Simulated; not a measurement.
# How long does CCSD(T) take for P2S2?

P2S2 has 4 atoms, and is taken here with a charge of −1 and with spin multiplicity 2. A run at the CCSD(T)/def2-TZVPD level (178 basis functions) needed 53 s, on 4 threads of an AMD EPYC 7R43 (Zen 3), building on an earlier run.

Neighbour distances: P–S 2.13 Å. Single points, run with an electronic-structure code. Settings: def2-TZVPD (178 functions); unrestricted; no search from other starts; started from an earlier run. Each run used 4 threads of an AMD EPYC 7R43 (Zen 3).
- PBE-D4 (also forces): 2.5 s; energy −1478.58118 hartree
- r²SCAN-D4: 4.5 s; energy −1479.11081 hartree
- PBE0-D4: 3.4 s; energy −1478.68846 hartree
- r²SCAN0-D4: 6.0 s; energy −1479.08761 hartree
- r²SCANh-D4: 6.0 s; energy −1479.10110 hartree
- CCSD(T) (20 frozen orbitals): 53 s; energy −1477.33427 hartree, correlation energy −0.71371 hartree

No ratio to PBE-D4 is drawn for the higher levels, since the runs differ in settings. The highest filled level lies above zero in at least one run, where the extra charge is then held only by the finite basis.

The CCSD(T) run was launched with `dft run in.yaml --threads 4 --pin off --events-out ev --progress --plain --max-ram 3916MiB`.

Each time is the wall time of a single run on a shared host, where other jobs can slow it. The program was a development build of December 2026, and later builds may differ in speed. Results belong to these settings; their convergence is not shown here.
